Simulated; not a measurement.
AlBGeH4Cl2 at 2 levels of theory: results, times and hardware

AlBGeH4Cl2 has 9 atoms, and is taken here as neutral and with spin multiplicity 3, which need not be its ground state. A run at the PBE0/def2-SVPD level (168 basis functions) needed 7.5 s, on 2 threads of an Intel Xeon 6975P-C (Granite Rapids). Every run below took under ten seconds.

Neighbour distances include: Al–Ge 2.82 Å, B–Ge 1.92 Å, Al–Cl 2.10 Å, Al–B 2.14 Å. Single point, run with an electronic-structure code. Settings: def2-SVPD (168 functions); unrestricted. PBE0 took 7.5 s on 2 threads of an Intel Xeon 6975P-C (Granite Rapids). Result: energy −3265.76693 hartree.

Another geometry was used too. Neighbour distances include: Al–Ge 2.65 Å, B–Ge 1.96 Å, Al–Cl 2.04 Å, Al–B 2.16 Å. Single point, run with an electronic-structure code. Settings: def2-SVP (120 functions); unrestricted; no search from other starts. r²SCAN-D4 took 3.6 s on 2 threads of an Intel Xeon 6975P-C (Granite Rapids). Result: energy −3266.37709 hartree.

The PBE0/def2-SVPD run was launched with:
    dft run input.yaml --threads 2 --pin off --max-ram 4350MiB --events-out events.jsonl --progress --plain --runs-dir runs

Times are wall-clock times, each measured once on a shared host, where other jobs can slow it. The program was a development build of December 2026, and later builds may differ in speed. Unless noted, its times include a search for a lower state from other starts. The results hold for the settings shown, and need not be converged.
